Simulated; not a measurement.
# C4H5FOS: results and run times by method

C4H5FOS (SMILES O=CC1C(F)C1S) has 12 atoms, and is taken here as neutral and with spin multiplicity 1. A run at the r²SCAN-D4/def2-SVP level (127 basis functions) finished in 2.8 s, on 2 threads of an Intel Xeon at 2.7 GHz.

Neighbour distances include: C–S 1.80 Å, C–F 1.35 Å, C–O 1.20 Å, C–C 1.48 to 1.52 Å. Single points, run with an electronic-structure code. Each run used 2 threads of an Intel Xeon at 2.7 GHz.
- r²SCAN-D4 (def2-SVP, 127 functions; no search from other starts): 2.8 s; energy −728.06573 hartree
- HF (STO-3G, 44 functions): 0.57 s; energy −717.51084 hartree

No cost ratio is given, since the runs differ in settings.

The r²SCAN-D4/def2-SVP run was launched with `dft run input.yaml --threads 2 --pin off --max-ram 4350MiB --events-out events.jsonl --progress --plain --runs-dir runs`.

Times are wall-clock times, each measured once on a shared host, where other jobs can slow it. The times of the program are those of a development build of December 2026. Unless noted, its times include a search for a lower state from other starts. Results belong to these settings; their convergence is not shown here.
